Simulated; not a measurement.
# NbTe2 at 9 levels of theory: results, times and hardware

NbTe2 has 3 atoms, and is taken here with a charge of +1 and with spin multiplicity 3, which need not be its ground state. A run at the RPA@PBE/def2-TZVP level (140 basis functions) finished in 6.0 s, on 4 threads of an Arm Neoverse V2, building on an earlier run.

Neighbour distances: Nb–Te 2.49 Å. Single points, run with an electronic-structure code. Settings: def2-TZVP (140 functions); unrestricted; no search from other starts; core potential; started from an earlier run. Each one ran with 4 threads of an Arm Neoverse V2.

| Method | Energy (hartree) | Correlation energy (hartree) | Wall time | Notes |
| --- | --- | --- | --- | --- |
| BLYP-D4 | −592.69358 | – | 3.3 s |  |
| PBE-D4 | −592.81884 | – | 2.7 s |  |
| r²SCAN-D4 | −593.03460 | – | 8.0 s |  |
| PBE0-D4 | −592.80158 | – | 4.8 s |  |
| r²SCAN0-D4 | −592.92204 | – | 21 s |  |
| ωB97M-V | −592.62151 | – | 44 s |  |
| B2PLYP | −592.34515 | – | 9.0 s | 8 frozen orbitals |
| MP2 | −591.34729 | −1.17310 | 4.9 s | 8 frozen orbitals |
| RPA@PBE | −591.73246 | −1.64286 | 6.0 s | 8 frozen orbitals |

No ratio to PBE-D4 is drawn for the higher levels, because of a start from an earlier run. ⟨S²⟩ of the unrestricted determinant reaches 3.41, against 2.00 for a pure spin state.

The RPA@PBE run was launched with `dft run in.yaml --threads 4 --pin off --events-out ev --progress --plain --max-ram 3916MiB`.

Each time is the wall time of a single run on a shared host, where other jobs can slow it. The times of the program are those of a development build of December 2026. Results belong to these settings; their convergence is not shown here.
